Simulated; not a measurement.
# SnSiF2 at 3 levels of theory: results, times and hardware

SnSiF2 (SMILES F[Si](F)=[Sn]) has 4 atoms, and is taken here as neutral and with spin multiplicity 1. A run at the CCSD(T)/def2-TZVPP level (154 basis functions) took 25 s, on 1 thread of an AMD EPYC 9R45 (Zen 5).

Neighbour distances: Sn–Si 2.52 Å, Si–F 1.63 Å. Single points, run with an electronic-structure code. Settings: core potential. Hardware for each run: 1 thread of an AMD EPYC 9R45 (Zen 5).

| Method | Basis | Energy (hartree) | Correlation energy (hartree) | HOMO–LUMO gap (eV) | Dipole (D) | Wall time | Notes |
| --- | --- | --- | --- | --- | --- | --- | --- |
| PBE0 | def2-TZVPD (179 functions) | −703.35301 | – | 1.61 | 2.50 | 5.1 s | also forces |
| CCSD(T) | def2-TZVPP (154 functions) | −702.27099 | −0.93307 | – | – | 25 s | 11 frozen orbitals |

No cost ratio is given, since the runs differ in settings.

Another geometry was used too. Neighbour distances: Sn–Si 2.42 Å, Si–F 1.61 Å. Single point, computed with an electronic-structure code. Settings: def2-SVP (72 functions); no search from other starts; core potential. r²SCAN-D4 took 0.80 s on 1 thread of an AMD EPYC 9R45 (Zen 5). Result: energy −703.24990 hartree, HOMO–LUMO gap 0.27 eV.

The CCSD(T)/def2-TZVPP run was launched with `dft run input.yaml --threads 1 --pin off --max-ram 2610MiB --events-out events.jsonl --progress --plain --runs-dir runs`.

Each time is the wall time of a single run on a shared host, where other jobs can slow it. The program was a development build of December 2026, and later builds may differ in speed. Unless noted, its times include a search for a lower state from other starts. Results belong to these settings; their convergence is not shown here.
